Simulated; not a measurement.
What HF and r²SCAN cost for C2HS

C2HS (SMILES [C]=C[S-]) has 4 atoms, and is taken here with a charge of −1 and with spin multiplicity 3, which need not be its ground state. A run at the r²SCAN-D4/def2-SVPD level (75 basis functions) finished in 4.8 s, on 1 thread of an Intel Xeon at 2.5 GHz (Skylake/Cascade Lake). Every run below took under ten seconds.

Neighbour distances: C–S 1.78 Å, C–C 1.34 Å, C–H 1.10 Å. Single points, run with an electronic-structure code. Settings: unrestricted. Hardware for each run: 1 thread of an Intel Xeon at 2.5 GHz (Skylake/Cascade Lake).

Method     Basis                     Energy (hartree)  Wall time  Notes
r²SCAN-D4  def2-SVPD (75 functions)  −474.63655        4.8 s      no search from other starts
HF         STO-3G (20 functions)     −468.24040        0.71 s

No cost ratio is given, since the runs differ in settings.

The r²SCAN-D4/def2-SVPD run was launched with:
    dft run input.yaml --threads 1 --pin off --max-ram 2610MiB --events-out events.jsonl --progress --plain --runs-dir runs

Each time is the wall time of a single run on a shared host, where other jobs can slow it. The program was a development build of December 2026, and later builds may differ in speed. Unless noted, its times include a search for a lower state from other starts. The results hold for the settings shown, and need not be converged.
